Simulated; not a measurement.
# What PBEsol and HSE06 cost for Cd32HO31

The system is a supercell of composition Cd32HO31. A run at the HSE06 level (64 atoms, 1×1×1 shifted k mesh) needed 65 s, on one NVIDIA GB300 GPU and 8 threads of an Arm Neoverse V2. Every run below took under five minutes.

Cell: 64 atoms, edges of 9.381 Å, angles of 90°, 12.90 Å³ per atom. Single point with forces, populations and analysis of states, run with an electronic-structure code. Settings: plane waves to 420 eV with PAW; a 1×1×1 shifted k mesh; spin-polarised; symmetry off. HSE06 took 65 s on one NVIDIA GB300 GPU and 8 threads of an Arm Neoverse V2. Result: gap 0.32 eV, largest force 0.107 eV/Å, net moment 1.00 μB.

At one k point in this cell, the results of HSE06 may be off.

Starting cell: 64 atoms, edges of 9.381 Å, angles of 90°, 12.90 Å³ per atom. Its atoms' positions may differ from those above. Relaxation of the atoms, computed with an electronic-structure code. Further output: populations. Settings: plane waves to 420 eV with PAW; a 1×1×1 shifted k mesh; spin-polarised; symmetry off. PBEsol took 7.7 s on one NVIDIA GB300 GPU and 8 threads of an Arm Neoverse V2. Result: gap 0.02 eV, net moment 0.53 μB.

The HSE06 run was launched with `dft run in.yaml --threads 8 --pin off --max-ram 118750MiB --runs-dir r --events-out ev --progress --plain --backend cuda --devices 0,`.

Times are wall-clock times, each measured once on a shared host, where other jobs can slow it. Other jobs may have used the GPU too. The program was a development build of December 2026, and later builds may differ in speed. With spin, its times can include a search for a lower state. Gaps lie between the cell's highest filled and lowest empty level on the k mesh. The results hold for the settings shown, and need not be converged.
